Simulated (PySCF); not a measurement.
# What PBE and B3LYP cost for C3H7NOSi

C3H7NOSi (SMILES C=NC(=C)O[SiH3]) has 13 atoms, and is taken here as neutral and with spin multiplicity 1. An NMR calculation at the B3LYP/pcSseg-2 level (321 basis functions) finished in 36 s in PySCF, on 1 thread of an Arm Neoverse V2. Every run below took under a minute.

Neighbour distances include: Si–O 1.70 Å, C–O 1.35 Å, C–N 1.27 to 1.40 Å, C–C 1.34 Å. NMR calculations, run with PySCF 2.14.0 (with in-house routines). Settings: density fitting.
- BLYP (pcSseg-1, 144 functions): 16 s on 1 thread of an Arm Neoverse V2; mean C shielding 42.9 ppm, mean H shielding 26.13 ppm, HOMO–LUMO gap 3.02 eV
- PBE (pcSseg-1, 144 functions): 16 s on 1 thread of an Arm Neoverse V2; mean C shielding 47.8 ppm, mean H shielding 25.85 ppm, HOMO–LUMO gap 3.02 eV
- B3LYP (pcSseg-1, 144 functions): 10 s on 1 thread of an Arm Neoverse V2; mean C shielding 44.5 ppm, mean H shielding 26.16 ppm, HOMO–LUMO gap 4.69 eV
- B3LYP (pcSseg-2, 321 functions): 36 s on 1 thread of an Arm Neoverse V2; mean C shielding 41.8 ppm, mean H shielding 26.05 ppm, HOMO–LUMO gap 4.63 eV
- PBE0 (pcSseg-1, 144 functions): 18 s on 1 thread of an Arm Neoverse N1; mean C shielding 49.6 ppm, mean H shielding 25.95 ppm, HOMO–LUMO gap 5.12 eV

With matching settings and hardware, B3LYP/pcSseg-1 took about 0.64 times as long as PBE/pcSseg-1. A ratio under one can come from fewer iterations or a quieter host. No ratio to PBE/pcSseg-1 is drawn for B3LYP/pcSseg-2 or PBE0/pcSseg-1, since the runs differ in hardware or settings.

Times are wall-clock times, each measured once on a host shared with other jobs, which makes it rough. Results belong to these settings; their convergence is not shown here.
